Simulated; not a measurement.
# What r²SCAN and CCSD(T) cost for C3H9GeN

C3H9GeN (SMILES N[C]1([GeH3])CC1) has 14 atoms, and is taken here as neutral and with spin multiplicity 1. A run at the CCSD(T)/def2-SVP level (133 basis functions) took 29 s, on 2 threads of an Intel Xeon Platinum 8259CL (Cascade Lake).

Neighbour distances include: Ge–C 1.95 Å, C–N 1.44 Å, C–C 1.50 to 1.52 Å, Ge–H 1.54 Å. Single points, computed with an electronic-structure code. Each run used 2 threads of an Intel Xeon Platinum 8259CL (Cascade Lake).

| Method | Basis | Energy (hartree) | Correlation energy (hartree) | Wall time | Notes |
| --- | --- | --- | --- | --- | --- |
| MP2 | def2-TZVPP (298 functions) | −2249.65911 | −0.99006 | 13 s | 13 frozen orbitals |
| CCSD(T) | def2-SVP (133 functions) | −2249.11858 | −0.90417 | 29 s | 13 frozen orbitals |

No cost ratio is given, since the runs differ in settings.

Another geometry was used too. Neighbour distances include: Ge–C 1.96 Å, C–N 1.44 Å, C–C 1.50 to 1.51 Å, Ge–H 1.49 to 1.50 Å. Single point, computed with an electronic-structure code. Settings: def2-SVP (133 functions); no search from other starts. r²SCAN-D4 took 2.7 s on 2 threads of an Intel Xeon Platinum 8259CL (Cascade Lake). Result: energy −2250.93652 hartree, HOMO–LUMO gap 6.08 eV.

The CCSD(T)/def2-SVP run was launched with `dft run input.yaml --threads 2 --pin off --max-ram 5220MiB --events-out events.jsonl --progress --plain --runs-dir runs`.

Times are wall-clock times, each measured once on a shared host, where other jobs can slow it. The program was a development build of December 2026, and later builds may differ in speed. Unless noted, its times include a search for a lower state from other starts. Results belong to these settings; their convergence is not shown here.
